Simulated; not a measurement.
# Zr3ZnN: results and run times by method

The system is a crystal of composition Zr3ZnN. A run at the r²SCAN level (10 atoms, 12×12×4 k mesh) took 12 min, on 1 thread of an Arm Neoverse V1.

Cell: 10 atoms, space group Cmcm, edges of 6.006, 6.006 and 8.917 Å, angles of 90°, 90° and 147.6°, 17.23 Å³ per atom. Single points with forces, stress, bands on a path, DOS, Bader charges, populations and fields on a grid, run with an electronic-structure code. Settings: a 12×12×4 k mesh; no spin polarisation. Each run used 1 thread of an Arm Neoverse V1.
- PBE (plane waves to 420 eV with PAW): 6.7 min; no gap, pressure 0.0 GPa, largest force 0.006 eV/Å
- r²SCAN (plane waves to 500 eV with PAW): 12 min; no gap, pressure −0.8 GPa, largest force 0.118 eV/Å

No ratio is drawn from the two times, since the runs differ in settings.

The r²SCAN run was launched with `dft run input.yaml --threads 1 --pin off --max-ram 2560MiB --backend cpu --events-out ev --progress --plain --runs-dir out`.

Times are wall-clock times, each measured once on a host shared with other jobs, which makes it rough. The program was a development build of December 2026, and later builds may differ in speed. Results belong to these settings; their convergence is not shown here.
